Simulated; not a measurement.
# The cost of calculations on AlSi63C64

The system is a supercell of composition AlSi63C64 with a charge of −2 per cell. A run at the HSE06 level (128 atoms, 1×1×1 shifted k mesh) finished in 54 s, on one NVIDIA GB200 GPU and 8 threads of an Arm Neoverse V2.

Cell: 128 atoms, edges of 12.323 Å, angles of 60°, 10.34 Å³ per atom. Single point with forces, populations and analysis of states, computed with an electronic-structure code. Settings: plane waves to 420 eV with PAW; a 1×1×1 shifted k mesh; spin-polarised; symmetry off. HSE06 took 54 s on one NVIDIA GB200 GPU and 8 threads of an Arm Neoverse V2. Result: largest force 0.047 eV/Å.

At one k point in this cell, the results of HSE06 may be off.

Starting cell: 128 atoms, edges of 12.323 Å, angles of 60°, 10.34 Å³ per atom. Its atoms' positions may differ from those above. Relaxation of the atoms, run with an electronic-structure code. Further output: populations. Settings: plane waves to 420 eV with PAW; a 1×1×1 shifted k mesh; spin-polarised; symmetry off. PBEsol took 5.3 s on one NVIDIA GB200 GPU and 8 threads of an Arm Neoverse V2. Result: gap 0.06 eV, net moment 0.97 μB.

The HSE06 run was launched with `dft run in.yaml --threads 8 --pin off --max-ram 118750MiB --runs-dir r --events-out ev --progress --plain --backend cuda --devices 0, --max-vram 170GiB`.

Times are wall-clock times, each measured once on a shared host, where other jobs can slow it. Other jobs may have used the GPU too. The program was a development build of December 2026, and later builds may differ in speed. With spin, its times can include a search for a lower state. Gaps lie between the cell's highest filled and lowest empty level on the k mesh. Some runs may not have reached the lowest state. The results hold for the settings shown, and need not be converged.
